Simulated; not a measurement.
# How long does CCSD(T) take for CH7MgNSi?

CH7MgNSi (SMILES C[SiH2][NH][MgH]) has 11 atoms, and is taken here as neutral and with spin multiplicity 1. A run at the CCSD(T)/def2-SVP level (99 basis functions) took 7.5 s, on 2 threads of an Arm Neoverse V1. Every run below took under ten seconds.

Neighbour distances include: Si–N 1.72 Å, Si–C 1.89 Å, Mg–N 1.92 Å, Si–H 1.50 Å. Single points, run with an electronic-structure code. Each run used 2 threads of an Arm Neoverse V1.
- PBE0 (def2-TZVPD, 215 functions; also forces): 7.8 s; energy −586.37779 hartree, HOMO–LUMO gap 6.05 eV, dipole 0.90 D
- MP2 (def2-TZVPP, 234 functions; 8 frozen orbitals): 4.5 s; energy −585.75450 hartree, correlation energy −0.72902 hartree
- CCSD(T) (def2-SVP, 99 functions; 8 frozen orbitals): 7.5 s; energy −585.26246 hartree, correlation energy −0.52483 hartree

No ratio to PBE0/def2-TZVPD is drawn for MP2/def2-TZVPP or CCSD(T)/def2-SVP, since the runs differ in settings.

The CCSD(T)/def2-SVP run was launched with `dft run input.yaml --threads 2 --pin off --max-ram 4350MiB --events-out events.jsonl --progress --plain --runs-dir runs`.

Times are wall-clock times, each measured once on a host shared with other jobs, which makes it rough. The times of the program are those of a development build of December 2026. Unless noted, its times include a search for a lower state from other starts. The results hold for the settings shown, and need not be converged.
